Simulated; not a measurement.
# The cost of calculations on Ba3Zr2S7

The system is a periodic cell of composition Ba3Zr2S7. A relaxation of cell and atoms at the r²SCAN level (48 atoms, 4×4×1 k mesh) finished in 8.1 min, on 8 threads of an Intel Xeon at 2.7 GHz.

Starting cell: 48 atoms, space group P4_2/mnm, edges of 7.148, 7.148 and 25.417 Å, angles of 90°, 27.05 Å³ per atom. Relaxations of cell and atoms, computed with an electronic-structure code. Settings: a 4×4×1 k mesh; no spin polarisation. Each one ran with 8 threads of an Intel Xeon at 2.7 GHz.

| Method | Basis | Relaxed volume (Å³/atom) | Gap (eV) | Wall time |
| --- | --- | --- | --- | --- |
| PBE-D3(BJ) | PAW, 420 eV | 26.22 | 0.81 | 3.8 min |
| PBEsol | PAW, 420 eV | 25.94 | 0.71 | 3.7 min |
| r²SCAN | PAW, 500 eV | 26.94 | 1.12 | 8.1 min |

No ratio to PBE-D3(BJ) is drawn for r²SCAN, since the runs differ in settings.

The r²SCAN run was launched with `dft run input.yaml --threads 8 --pin off --max-ram 22528MiB --backend cpu --events-out ev --progress --plain --runs-dir out`.

Each time is the wall time of a single run on a host shared with other jobs, which makes it rough. The times of the program are those of a development build of December 2026. Gaps are read on the k mesh, which can miss the band edges. Results belong to these settings; their convergence is not shown here.
